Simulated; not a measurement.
# How long does PBE0 take for CH5BO3?

CH5BO3 (SMILES COB(O)O) has 10 atoms, and is taken here as neutral and with spin multiplicity 3, which need not be its ground state. A run at the PBE0/def2-TZVPD level (239 basis functions) finished in 27 s, on 2 threads of an Arm Neoverse V2.

Neighbour distances: C–O 1.40 Å, B–O 1.36 to 1.37 Å, O–H 0.96 Å, C–H 1.10 Å. Single point, computed with an electronic-structure code. Settings: def2-TZVPD (239 functions); unrestricted. PBE0 took 27 s on 2 threads of an Arm Neoverse V2. Result: energy −291.32482 hartree.

Another geometry was used too. Neighbour distances: C–O 1.41 Å, B–O 1.36 Å, O–H 0.96 Å, C–H 1.09 Å. Single point, computed with an electronic-structure code. Settings: def2-SVP (95 functions); unrestricted; no search from other starts. r²SCAN-D4 took 4.8 s on 2 threads of an Arm Neoverse V2. Result: energy −291.11614 hartree.

The PBE0/def2-TZVPD run was launched with `dft run input.yaml --threads 2 --pin off --max-ram 5220MiB --events-out events.jsonl --progress --plain --runs-dir runs`.

Times are wall-clock times, each measured once on a host shared with other jobs, which makes it rough. The times of the program are those of a development build of December 2026. Unless noted, its times include a search for a lower state from other starts. Results belong to these settings; their convergence is not shown here.
